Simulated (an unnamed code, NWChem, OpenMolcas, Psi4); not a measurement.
# Timings for CHClInNO: PBE, CCSD(T) and more

CHClInNO (SMILES O=C=[N][InH][Cl]) has 6 atoms, and is taken here as neutral and with spin multiplicity 1. A run at the CCSD(T)/def2-SVP level (91 basis functions) finished in 46 s in the unnamed code, on 1 thread of an Arm Neoverse V1.

Neighbour distances include: In–Cl 2.32 Å, In–N 2.02 Å, C–O 1.17 Å, C–N 1.21 Å. Single points, run with the unnamed code. Settings: def2-SVP (91 functions); core potential. Hardware for each run: 1 thread of an Arm Neoverse V1.

| Method | Energy (hartree) | Correlation energy (hartree) | HOMO–LUMO gap (eV) | Wall time | Notes |
| --- | --- | --- | --- | --- | --- |
| PBE | −818.43908 | – | 4.40 | 8.7 s |  |
| revPBE | −818.72888 | – | 4.45 | 8.7 s |  |
| r²SCAN | −818.76515 | – | 4.99 | 19 s |  |
| HF | −816.27187 | – | 12.40 | 4.5 s |  |
| B3LYP | −818.88494 | – | 5.92 | 11 s |  |
| PBE0 | −818.47123 | – | 6.48 | 11 s |  |
| ωB97M-V | −818.68839 | – | 10.28 | 1.8 min |  |
| B2PLYP | −818.23492 | – | – | 16 s | 12 frozen orbitals |
| MP2 | −816.94083 | −0.66896 | – | 5.1 s | 12 frozen orbitals |
| RPA@PBE | −817.24366 | −1.03445 | – | 18 s | 12 frozen orbitals |
| CCSD(T) | −816.98533 | −0.71346 | – | 46 s | 12 frozen orbitals |

With matching settings and hardware, B2PLYP took about 1.8 times as long as PBE, MP2 about 0.59 times and RPA@PBE about 2.0 times. A ratio under one can come from fewer iterations or a quieter host. No ratio to PBE is drawn for CCSD(T), since the runs differ in settings. MP2 gives 94 % of the correlation energy of CCSD(T).

The geometry is the same as above. Single points, computed with Psi4 1.11. Settings: def2-SVP (91 functions); core potential.

| Method | Energy (hartree) | Correlation energy (hartree) | HOMO–LUMO gap (eV) | Dipole (D) | Hardware | Notes |
| --- | --- | --- | --- | --- | --- | --- |
| SVWN5 | −815.70224 | – | 4.34 | 3.17 | 1 thread, Intel Xeon 6975P-C (Granite Rapids) |  |
| M06-L | −818.94950 | – | 5.00 | 3.58 | 1 thread, Intel Xeon 6975P-C (Granite Rapids) |  |
| HF | −816.27187 | – | 12.40 | 3.96 | 1 thread, Intel Xeon 6975P-C (Granite Rapids) | also forces |
| ωB97X-V | −818.66338 | – | 10.63 | 3.52 | 1 thread, Intel Xeon 6975P-C (Granite Rapids) |  |
| B2PLYP | −818.23496 | – | – | – | 1 thread, AMD EPYC 7R43 (Zen 3) | 12 frozen orbitals; density fitting for correlation |
| MP2 | −816.94083 | −0.66896 | – | – | 1 thread, Intel Xeon 6975P-C (Granite Rapids) | 12 frozen orbitals |
| MP3 | −816.94687 | −0.67500 | – | – | 1 thread, Intel Xeon 6975P-C (Granite Rapids) | 12 frozen orbitals |
| CCSD(T) | −816.98533 | −0.71346 | – | – | 1 thread, Intel Xeon 6975P-C (Granite Rapids) | 12 frozen orbitals |

MP2 gives 94 % of the correlation energy of CCSD(T).

The geometry is the same as above. Single points, run with OpenMolcas 26.06. Settings: def2-SVP (91 functions); core potential. Each run used 1 thread of an Arm Neoverse V2.

| Method | Energy (hartree) | Correlation energy (hartree) | HOMO–LUMO gap (eV) | Dipole (D) | Notes |
| --- | --- | --- | --- | --- | --- |
| PBE | −818.43908 | – | 4.40 | 3.13 | also forces |
| r²SCAN | −818.76504 | – | 4.99 | 3.42 | also forces |
| HF | −816.27187 | – | 12.40 | 3.96 | also forces |
| B3LYP | −818.88494 | – | 5.92 | 3.36 | also forces |
| B2PLYP | −818.23492 | – | – | – | 12 frozen orbitals |
| MP2 | −816.94083 | −0.66896 | – | – | 12 frozen orbitals |
| CCSD(T) | −816.98533 | −0.71346 | – | – | 12 frozen orbitals |

MP2 gives 94 % of the correlation energy of CCSD(T).

The geometry is the same as above. Single points, computed with NWChem 7.3.0. Settings: def2-SVP (91 functions); core potential. Hardware for each run: 1 thread of an Intel Xeon at 2.3 GHz.

| Method | Energy (hartree) | Correlation energy (hartree) | HOMO–LUMO gap (eV) | Dipole (D) | Notes |
| --- | --- | --- | --- | --- | --- |
| PBE | −818.43908 | – | – | 3.13 | also forces |
| HF | −816.27187 | – | 12.40 | 3.96 | also forces |
| B3LYP | −818.88495 | – | – | 3.36 | also forces |
| MP2 | −816.94083 | −0.66896 | – | – | 12 frozen orbitals; also forces |
| CCSD(T) | −816.98533 | −0.71346 | – | – | 12 frozen orbitals |

MP2 gives 94 % of the correlation energy of CCSD(T).

The CCSD(T) (unnamed code) run was launched with `dft run input.yaml --threads 1 --pin off --max-ram 3480MiB --events-out events.jsonl --progress --plain --runs-dir runs`.

Times are wall-clock times, each measured once on a shared host, where other jobs can slow it. The unnamed code was a development build of December 2026, and later builds may differ in speed. Unless noted, its times include a search for a lower state from other starts. The results hold for the settings shown, and need not be converged.
